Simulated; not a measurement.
Timings for CH8Al2Si: HF and r²SCAN

CH8Al2Si has 12 atoms, and is taken here as neutral and with spin multiplicity 1. A run at the r²SCAN-D4/def2-SVP level (108 basis functions) needed 1.3 s, on 2 threads of an Intel Xeon 6975P-C (Granite Rapids).

Neighbour distances include: Al–Si 2.44 to 2.47 Å, Al–Al 2.99 Å, Al–C 1.99 Å, Si–H 1.51 Å. Single points, computed with an electronic-structure code. Each run used 2 threads of an Intel Xeon 6975P-C (Granite Rapids).

Method     Basis                     Energy (hartree)  HOMO–LUMO gap (eV)  Wall time  Notes
r²SCAN-D4  def2-SVP (108 functions)  −816.78969        1.28                1.3 s      no search from other starts
HF         STO-3G (40 functions)     −805.56215        –                   0.16 s

No ratio is drawn from the two times, since the runs differ in settings.

The r²SCAN-D4/def2-SVP run was launched with:
    dft run input.yaml --threads 2 --pin off --max-ram 4350MiB --events-out events.jsonl --progress --plain --runs-dir runs

Times are wall-clock times, each measured once on a shared host, where other jobs can slow it. The times of the program are those of a development build of December 2026. Unless noted, its times include a search for a lower state from other starts. Results belong to these settings; their convergence is not shown here.
